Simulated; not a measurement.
What PBE and CCSD(T) cost for Si4N

Si4N has 5 atoms, and is taken here as neutral and with spin multiplicity 4, which need not be its ground state. A run at the CCSD(T)/def2-TZVPP level (199 basis functions) needed 9.9 min, on 4 threads of an Arm Neoverse V1, building on an earlier run.

Neighbour distances: Si–Si 2.46 to 2.55 Å, Si–N 1.69 to 2.01 Å. Single points, computed with an electronic-structure code. Settings: unrestricted; no search from other starts. Hardware for each run: 4 threads of an Arm Neoverse V1.

Method      Basis                       Energy (hartree)  Correlation energy (hartree)  Wall time  Notes
PBE-D4      def2-TZVP (179 functions)   −1212.05627       –                             3.6 s      started from an earlier run
r²SCAN-D4   def2-TZVP (179 functions)   −1212.54519       –                             9.0 s      started from an earlier run
HF          STO-3G (41 functions)       −1195.96482       –                             0.30 s
B3LYP-D4    def2-TZVP (179 functions)   −1212.75557       –                             5.5 s      started from an earlier run
PBE0-D4     def2-TZVP (179 functions)   −1212.13853       –                             6.5 s      started from an earlier run
r²SCAN0-D4  def2-TZVP (179 functions)   −1212.51102       –                             13 s       started from an earlier run
MP2         def2-TZVP (179 functions)   −1210.69276       −0.57599                      3.9 s      21 frozen orbitals; started from an earlier run
CCSD(T)     def2-TZVPP (199 functions)  −1210.77541       −0.65830                      9.9 min    21 frozen orbitals; started from an earlier run

No ratio to PBE-D4/def2-TZVP is drawn for the higher levels, because of different settings or a start from an earlier run. ⟨S²⟩ of the unrestricted determinant reaches 3.92, against 3.75 for a pure spin state.

The CCSD(T)/def2-TZVPP run was launched with:
    dft run in.yaml --threads 4 --pin off --events-out ev --progress --plain --max-ram 4787MiB

Times are wall-clock times, each measured once on a shared host, where other jobs can slow it. The times of the program are those of a development build of December 2026. Results belong to these settings; their convergence is not shown here.
